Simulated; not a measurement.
# CH6FNOSi: results and run times by method

CH6FNOSi has 11 atoms, and is taken here as neutral and with spin multiplicity 1. A run at the CCSD(T)/def2-TZVPP level (250 basis functions) finished in 1.7 min, on 8 threads of an Arm Neoverse V1. Every run below took under five minutes.

Neighbour distances include: Si–C 1.91 Å, C–O 1.33 Å, C–N 1.28 Å, Si–H 1.48 Å. No bond of normal length joins CH5NOSi and HF, which come within 1.54 Å. The geometry need not be a minimum. Single points, run with an electronic-structure code. Hardware for each run: 8 threads of an Arm Neoverse V1.

| Method | Basis | Energy (hartree) | Correlation energy (hartree) | HOMO–LUMO gap (eV) | Wall time | Notes |
| --- | --- | --- | --- | --- | --- | --- |
| BLYP-D4 | def2-TZVPP (250 functions) | −561.12287 | – | – | 1.1 s |  |
| PBE-D4 | def2-TZVPP (250 functions) | −560.72942 | – | – | 1.2 s |  |
| B97M-V | def2-TZVPP (250 functions) | −561.01320 | – | – | 4.5 s |  |
| r²SCAN-D4 | def2-TZVPP (250 functions) | −561.00531 | – | – | 2.5 s |  |
| HF | STO-3G (35 functions) | −552.04443 | – | – | 0.10 s |  |
| B3LYP-D4 | def2-TZVPP (250 functions) | −561.20273 | – | – | 1.8 s |  |
| PBE0-D4 | def2-TZVPP (250 functions) | −560.75770 | – | 7.72 | 2.1 s |  |
| ωB97M-V | def2-TZVPP (250 functions) | −561.04794 | – | – | 5.0 s |  |
| PBE-QIDH | def2-TZVPP (250 functions) | −560.62941 | – | – | 4.1 s | 9 frozen orbitals |
| MP2 | def2-QZVPP (478 functions) | −560.27814 | −1.08686 | – | 23 s | 9 frozen orbitals |
| RPA@PBE | def2-TZVPP (250 functions) | −560.70892 | −1.60802 | – | 4.1 s | 9 frozen orbitals |
| CCSD(T) | def2-TZVPP (250 functions) | −560.24716 | −1.07717 | – | 1.7 min | 9 frozen orbitals |

On like hardware and at like settings, ωB97M-V/def2-TZVPP took about 1.1 times as long as B97M-V/def2-TZVPP, and CCSD(T)/def2-TZVPP about 23 times. No ratio to B97M-V/def2-TZVPP is drawn for the other higher levels, because of different settings or possibly different loads on the hosts.

The CCSD(T)/def2-TZVPP run was launched with `dft run in.yaml --threads 8 --pin off --events-out ev --progress --plain --max-ram 19148MiB`.

Each time is the wall time of a single run on a shared host, where other jobs can slow it. The program was a development build of December 2026, and later builds may differ in speed. Unless noted, its times include a search for a lower state from other starts. Results belong to these settings; their convergence is not shown here.
